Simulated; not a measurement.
# C2H5N at 6 levels of theory: results, times and hardware

C2H5N has 8 atoms, and is taken here as neutral and with spin multiplicity 1. A run at the CCSD(T)/def2-TZVPP level (163 basis functions) finished in 23 s, on 2 threads of an Arm Neoverse V2. Every run below took under a minute.

Neighbour distances: C–N 1.30 Å, C–C 1.49 Å, N–H 1.01 to 1.03 Å, C–H 1.09 to 1.11 Å. Single points, run with an electronic-structure code. Settings: def2-TZVPP (163 functions). Each one ran with 2 threads of an Arm Neoverse V2.
- PBE-D4: 1.4 s; energy −133.78007 hartree
- r²SCAN-D4: 3.0 s; energy −133.87013 hartree
- B3LYP-D4: 1.7 s; energy −133.96665 hartree
- PBE0-D4: 2.3 s; energy −133.79202 hartree, HOMO–LUMO gap 5.73 eV
- ωB97M-V: 6.0 s; energy −133.88826 hartree
- CCSD(T) (3 frozen orbitals): 23 s; energy −133.66913 hartree, correlation energy −0.58749 hartree

With matching settings and hardware, r²SCAN-D4 took about 2.1 times as long as PBE-D4, ωB97M-V about 4.3 times and CCSD(T) about 16 times.

The CCSD(T) run was launched with `dft run in.yaml --threads 2 --pin off --events-out ev --progress --plain --max-ram 4352MiB`.

Each time is the wall time of a single run on a shared host, where other jobs can slow it. The program was a development build of December 2026, and later builds may differ in speed. Unless noted, its times include a search for a lower state from other starts. Results belong to these settings; their convergence is not shown here.
